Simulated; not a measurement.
# GaCl3: results and run times by method

GaCl3 has 4 atoms, and is taken here as neutral and with spin multiplicity 5, which need not be its ground state. A run at the RPA@PBE/def2-TZVP level (159 basis functions) took 5.5 s, on 4 threads of an Arm Neoverse V1, building on an earlier run. Every run below took under a minute.

Neighbour distances: Ga–Cl 2.35 to 2.38 Å. No bond of normal length joins GaCl2 and Cl, which come within 2.92 Å. Single points, run with an electronic-structure code. Settings: def2-TZVP (159 functions); unrestricted; no search from other starts; started from an earlier run. Hardware for each run: 4 threads of an Arm Neoverse V1.

| Method | Energy (hartree) | Correlation energy (hartree) | Wall time | Notes |
| --- | --- | --- | --- | --- |
| LDA | −3297.84889 | – | 3.2 s |  |
| PBE-D4 | −3304.49955 | – | 6.0 s |  |
| r²SCAN-D4 | −3305.24672 | – | 16 s |  |
| PBE0-D4 | −3304.63835 | – | 7.5 s |  |
| r²SCAN0-D4 | −3305.20854 | – | 22 s |  |
| ωB97M-V | −3305.15954 | – | 35 s |  |
| B2PLYP | −3304.57992 | – | 14 s | 24 frozen orbitals |
| MP2 | −3302.38369 | −0.70452 | 3.7 s | 24 frozen orbitals |
| RPA@PBE | −3302.80870 | −1.25416 | 5.5 s | 24 frozen orbitals |

No ratio to PBE-D4 is drawn for the higher levels, because of a start from an earlier run.

The RPA@PBE run was launched with `dft run in.yaml --threads 4 --pin off --events-out ev --progress --plain --max-ram 3916MiB`.

Each time is the wall time of a single run on a host shared with other jobs, which makes it rough. The program was a development build of December 2026, and later builds may differ in speed. Results belong to these settings; their convergence is not shown here.
